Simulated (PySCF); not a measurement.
# C8H8F2: results and run times by method

C8H8F2 (SMILES FC(F)Cc1ccccc1) has 18 atoms, and is taken here as neutral and with spin multiplicity 1. A run at the B3LYP/def2-SVPD level (270 basis functions) finished in 27 s in PySCF, on 1 thread of an Arm Neoverse V2.

Neighbour distances: C–F 1.35 Å, C–C 1.38 to 1.53 Å, C–H 1.08 to 1.10 Å. NMR calculation, run with PySCF 2.14.0 (with in-house routines). Settings: pcSseg-1 (210 functions); density fitting. PBE0 took 29 s on 1 thread of an AMD EPYC 7B13 (Zen 3). Result: mean C shielding 64.7 ppm, mean H shielding 25.39 ppm, HOMO–LUMO gap 6.96 eV.

Another geometry was used too. Neighbour distances: C–F 1.35 Å, C–C 1.39 to 1.51 Å, C–H 1.09 to 1.11 Å. Single point, computed with PySCF 2.14.0 (with in-house routines). Settings: def2-SVPD (270 functions); density fitting; continuum solvent, chloroform. B3LYP took 27 s on 1 thread of an Arm Neoverse V2. Result: energy −509.02121 hartree, HOMO–LUMO gap 6.42 eV, dipole 2.40 D.

Each time is the wall time of a single run on a host shared with other jobs, which makes it rough. Results belong to these settings; their convergence is not shown here.
